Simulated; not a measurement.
# How long does MP2 take for CHBF3O?

CHBF3O has 7 atoms, and is taken here as neutral and with spin multiplicity 2. A run at the MP2/def2-SVP level (89 basis functions) finished in 1.6 s, on 1 thread of an Arm Neoverse V1. Every run below took under a minute.

Neighbour distances include: C–F 1.33 Å, C–O 1.35 Å, B–F 1.31 Å, B–O 1.36 Å. Single points, run with an electronic-structure code. Settings: def2-SVP (89 functions); unrestricted. Each run used 1 thread of an Arm Neoverse V1.
- PBE: 3.6 s; energy −437.63252 hartree
- HF: 1.2 s; energy −436.09817 hartree
- B3LYP: 4.5 s; energy −438.08066 hartree
- ωB97M-V: 17 s; energy −437.96154 hartree
- MP2 (6 frozen orbitals): 1.6 s; energy −437.00991 hartree, correlation energy −0.91174 hartree

No ratio to PBE is drawn for B3LYP, ωB97M-V or MP2, because of searches for a lower state.

The MP2 run was launched with `dft run run.yaml --threads 1 --pin off --max-ram 3480MiB --events-out events.jsonl --progress --plain --runs-dir runs`.

Each time is the wall time of a single run on a shared host, where other jobs can slow it. The program was a development build of December 2026, and later builds may differ in speed. Unless noted, its times include a search for a lower state from other starts. The results hold for the settings shown, and need not be converged.
